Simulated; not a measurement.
How long does CCSD(T) take for ZnBSiNH5?

ZnBSiNH5 has 9 atoms, and is taken here with a charge of +1 and with spin multiplicity 1. A run at the CCSD(T)/def2-SVP level (102 basis functions) needed 11 s, on 2 threads of an Arm Neoverse V2. Every run below took under a minute.

Neighbour distances include: Zn–Si 2.51 Å, B–Si 2.02 Å, B–N 1.38 Å, Si–H 1.49 Å. Single points, computed with an electronic-structure code. Each run used 2 threads of an Arm Neoverse V2.

Method   Basis                       Energy (hartree)  Correlation energy (hartree)  Wall time  Notes
MP2      def2-TZVPP (238 functions)  −2149.85765       −1.24482                      6.6 s      12 frozen orbitals
CCSD(T)  def2-SVP (102 functions)    −2148.92218       −0.74587                      11 s       12 frozen orbitals

No ratio is drawn from the two times, since the runs differ in settings.

Another geometry was used too. Neighbour distances include: Zn–Si 2.50 Å, B–Si 1.99 Å, B–N 1.37 Å, Si–H 1.48 Å. Single point, run with an electronic-structure code. Settings: def2-SVP (102 functions); no search from other starts. r²SCAN-D4 took 2.3 s on 2 threads of an Arm Neoverse V2. Result: energy −2150.75665 hartree, HOMO–LUMO gap 3.40 eV.

The CCSD(T)/def2-SVP run was launched with:
    dft run input.yaml --threads 2 --pin off --max-ram 4350MiB --events-out events.jsonl --progress --plain --runs-dir runs

Each time is the wall time of a single run on a host shared with other jobs, which makes it rough. The program was a development build of December 2026, and later builds may differ in speed. Unless noted, its times include a search for a lower state from other starts. The results hold for the settings shown, and need not be converged.
